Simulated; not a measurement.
# The cost of calculations on Ta12N19

The system is a supercell of composition Ta12N19 with a charge of +2 per cell. A run at the HSE06 level (31 atoms, 1×1×1 shifted k mesh) needed 81 s, on 8 threads of an Arm Neoverse V2, building on an earlier run.

Cell: 31 atoms, edges of 5.462, 10.924 and 10.235 Å, angles of 90°, 90° and 138.4°, 13.07 Å³ per atom. Single points with forces, run with an electronic-structure code. Settings: a 1×1×1 shifted k mesh; spin-polarised; total moment held. Each run used 8 threads of an Arm Neoverse V2.
- LDA (plane waves to 420 eV with PAW (an earlier set)): 5.9 s; gap 0.20 eV, largest force 0.388 eV/Å, net moment 1.00 μB
- r²SCAN (plane waves to 500 eV with PAW (an earlier set)): 13 s; gap 0.57 eV, largest force 0.497 eV/Å, net moment 1.00 μB
- HSE06 (plane waves to 420 eV with PAW (an earlier set); started from an earlier run; also populations, field gradients and analysis of states): 81 s; gap 1.07 eV, largest force 0.489 eV/Å, net moment 1.00 μB

No ratio to LDA is drawn for r²SCAN or HSE06, since the runs differ in settings. The gap is 0.87 eV wider with HSE06 than with LDA. At one k point in this cell, the results of HSE06 may be off.

The HSE06 run was launched with `dft run input.yaml --threads 8 --pin off --max-ram 19783MiB --backend cpu --events-out ev --progress --plain --runs-dir out`.

Each time is the wall time of a single run on a host shared with other jobs, which makes it rough. The times of the program are those of a development build of December 2026. With spin, its times can include a search for a lower state. Gaps lie between the cell's highest filled and lowest empty level on the k mesh. The 1×1×1 mesh is coarse, and a denser one would cost more. Results belong to these settings; their convergence is not shown here.
